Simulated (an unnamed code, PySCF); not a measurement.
# C4H6F2O2 at 3 levels of theory: results, times and hardware

C4H6F2O2 (SMILES FC(F)C1OCCO1) has 14 atoms, and is taken here as neutral and with spin multiplicity 1. A TDDFT calculation at the LC-ωPBE/def2-SVPD level (220 basis functions) finished in PySCF, on 1 thread of an Arm Neoverse N1.

Neighbour distances: C–F 1.35 Å, C–O 1.39 to 1.42 Å, C–C 1.54 to 1.56 Å, C–H 1.09 to 1.10 Å. Single points, run with the unnamed code. Each one ran with 4 threads of an Arm Neoverse V2.
- r²SCAN-D4 (def2-SVP, 142 functions; no search from other starts): 1.7 s; energy −505.50888 hartree
- HF (STO-3G, 46 functions): 0.16 s; energy −496.89491 hartree

Neighbour distances: C–F 1.35 Å, C–O 1.39 to 1.42 Å, C–C 1.54 to 1.56 Å, C–H 1.09 to 1.10 Å. TDDFT calculation with polarisability, computed with PySCF 2.14.0 (with in-house routines). Settings: def2-SVPD (220 functions); density fitting; LC-ωPBE (6 singlets and 2 triplets) on 1 thread of an Arm Neoverse N1. Result: lowest singlet excitation 8.17 eV, HOMO–LUMO gap 12.99 eV.

The r²SCAN-D4/def2-SVP run was launched with `dft run input.yaml --threads 4 --pin off --max-ram 7830MiB --events-out events.jsonl --progress --plain --runs-dir runs`.

Each time is the wall time of a single run on a host shared with other jobs, which makes it rough. The times of the unnamed code are those of a development build of December 2026. Unless noted, its times include a search for a lower state from other starts. Results belong to these settings; their convergence is not shown here.
